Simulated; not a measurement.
# How long does r²SCAN take for C3H2FO?

C3H2FO (SMILES [CH-]=C(F)C=O) has 7 atoms, and is taken here with a charge of −1 and with spin multiplicity 1. A run at the r²SCAN-D4/def2-SVPD level (122 basis functions) took 4.5 s, on 2 threads of an Intel Xeon at 2.5 GHz (Skylake/Cascade Lake). Every run below took under ten seconds.

Neighbour distances: C–F 1.49 Å, C–O 1.23 Å, C–C 1.33 to 1.42 Å, C–H 1.11 to 1.12 Å. Single points, computed with an electronic-structure code. Hardware for each run: 2 threads of an Intel Xeon at 2.5 GHz (Skylake/Cascade Lake).

| Method | Basis | Energy (hartree) | HOMO–LUMO gap (eV) | Wall time | Notes |
| --- | --- | --- | --- | --- | --- |
| r²SCAN-D4 | def2-SVPD (122 functions) | −290.18833 | 2.69 | 4.5 s | no search from other starts |
| HF | STO-3G (27 functions) | −284.96200 | – | 0.55 s |  |

No cost ratio is given, since the runs differ in settings. The highest filled level lies above zero in at least one run, where the extra charge is then held only by the finite basis.

The r²SCAN-D4/def2-SVPD run was launched with `dft run input.yaml --threads 2 --pin off --max-ram 4350MiB --events-out events.jsonl --progress --plain --runs-dir runs`.

Each time is the wall time of a single run on a host shared with other jobs, which makes it rough. The program was a development build of December 2026, and later builds may differ in speed. Unless noted, its times include a search for a lower state from other starts. Results belong to these settings; their convergence is not shown here.
